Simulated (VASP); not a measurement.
Ba2Pb3Br at 2 levels of theory: results, times and hardware

The system is a crystal of composition Ba2Pb3Br. A run at the HSE06 level (6 atoms, 3×3×1 k mesh) needed 16 min in VASP, with 1 MPI rank on an AMD EPYC (Zen 5).

Cell: 6 atoms, space group P-3m1, edges of 5.177, 5.177 and 8.779 Å, angles of 90°, 90° and 60°, 33.96 Å³ per atom. Single points with forces and stress, run with VASP 6.6.1. Settings: no spin polarisation.

Method  Basis                          k mesh  Gap (eV)  Pressure (GPa)  Largest force (eV/Å)  Wall time  Hardware                      Notes
PBE     PAW (Ba_sv, Br, Pb_d), 500 eV  8×8×4   none      12.5            4.355                 7.7 min    1 MPI rank, Intel Xeon        also fields on a grid
HSE06   PAW (Ba_sv, Br, Pb_d), 400 eV  3×3×1   none      11.6            4.305                 16 min     1 MPI rank, AMD EPYC (Zen 5)

No cost ratio is given, since the runs differ in hardware and settings. The forces show that the atoms are well away from equilibrium. The time of HSE06 includes a first step with PBE, which took 24 s.

Each step of the HSE06 run was launched with:
    mpirun -np 1 vasp_std > vasp.out

Each time is the wall time of a single run on a shared host, where other jobs can slow it. The 3×3×1 mesh is coarse, and a denser one would cost more. The results hold for the settings shown, and need not be converged.
